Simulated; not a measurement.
# The cost of calculations on BSi2NH7F

BSi2NH7F (SMILES F[SiH2]NB[SiH3]) has 12 atoms, and is taken here as neutral and with spin multiplicity 1. A run at the r²SCAN-D4/def2-SVP level (113 basis functions) took 2.3 s, on 2 threads of an Arm Neoverse V2. Every run below took under ten seconds.

Neighbour distances include: Si–F 1.61 Å, Si–N 1.74 Å, B–Si 1.96 Å, B–N 1.40 Å. Single points, run with an electronic-structure code. Hardware for each run: 2 threads of an Arm Neoverse V2.

| Method | Basis | Energy (hartree) | HOMO–LUMO gap (eV) | Wall time | Notes |
| --- | --- | --- | --- | --- | --- |
| r²SCAN-D4 | def2-SVP (113 functions) | −762.26330 | 5.53 | 2.3 s | no search from other starts |
| HF | STO-3G (40 functions) | −751.51991 | – | 0.16 s |  |

No ratio is drawn from the two times, since the runs differ in settings.

The r²SCAN-D4/def2-SVP run was launched with `dft run input.yaml --threads 2 --pin off --max-ram 4350MiB --events-out events.jsonl --progress --plain --runs-dir runs`.

Times are wall-clock times, each measured once on a host shared with other jobs, which makes it rough. The program was a development build of December 2026, and later builds may differ in speed. Unless noted, its times include a search for a lower state from other starts. The results hold for the settings shown, and need not be converged.
